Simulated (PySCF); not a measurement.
What PBE and PBE0 cost for C6H9N3

C6H9N3 (SMILES CCc1cc(C)nnn1) has 18 atoms, and is taken here as neutral and with spin multiplicity 1. An NMR calculation at the PBE0/pcSseg-1 level (198 basis functions) took 30 s in PySCF, on 1 thread of an AMD EPYC 7R43 (Zen 3). Every run below took under a minute.

Neighbour distances: N–N 1.30 to 1.31 Å, C–N 1.34 Å, C–C 1.39 to 1.53 Å, C–H 1.09 to 1.10 Å. NMR calculations, run with PySCF 2.14.0 (with in-house routines). Settings: pcSseg-1 (198 functions); density fitting. Each run used 1 thread of an AMD EPYC 7R43 (Zen 3).

Method  Mean C shielding (ppm)  Mean H shielding (ppm)  HOMO–LUMO gap (eV)  Wall time  Notes
PBE     94.5                    28.47                   2.72                50 s
PBE0    95.5                    28.30                   5.67                30 s       continuum solvent, methanol

No cost ratio is given, since the runs differ in settings.

Times are wall-clock times, each measured once on a host shared with other jobs, which makes it rough. Results belong to these settings; their convergence is not shown here.
